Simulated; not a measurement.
# Timings for RbAg7S4: PBE and r²SCAN

The system is a periodic cell of composition RbAg7S4. A run at the r²SCAN level (48 atoms, 3×3×4 k mesh) needed 4.6 min, on 4 threads of an Arm Neoverse V1.

Starting cell: 48 atoms, space group P4/n, edges of 11.001, 11.001 and 8.511 Å, angles of 90°, 21.46 Å³ per atom. Relaxation of the atoms, run with an electronic-structure code. Further output: populations and field gradients. Settings: plane waves to 420 eV with PAW; a 3×3×4 k mesh; no spin polarisation. PBE took 5.3 min on 4 threads of an Arm Neoverse V1. Result: gap 0.45 eV.

Cell: 48 atoms, space group P4/n, edges of 11.001, 11.001 and 8.511 Å, angles of 90°, 21.46 Å³ per atom. Single point with forces, stress, populations and field gradients, run with an electronic-structure code. Settings: plane waves to 500 eV with PAW; a 3×3×4 k mesh; no spin polarisation. r²SCAN took 4.6 min on 4 threads of an Arm Neoverse V1. Result: gap 0.71 eV, pressure −0.3 GPa, largest force 0.082 eV/Å.

The r²SCAN run was launched with `dft run input.yaml --threads 4 --pin off --max-ram 8192MiB --backend cpu --events-out ev --progress --plain --runs-dir out`.

Times are wall-clock times, each measured once on a host shared with other jobs, which makes it rough. The times of the program are those of a development build of December 2026. Gaps are read on the k mesh, which can miss the band edges. Results belong to these settings; their convergence is not shown here.
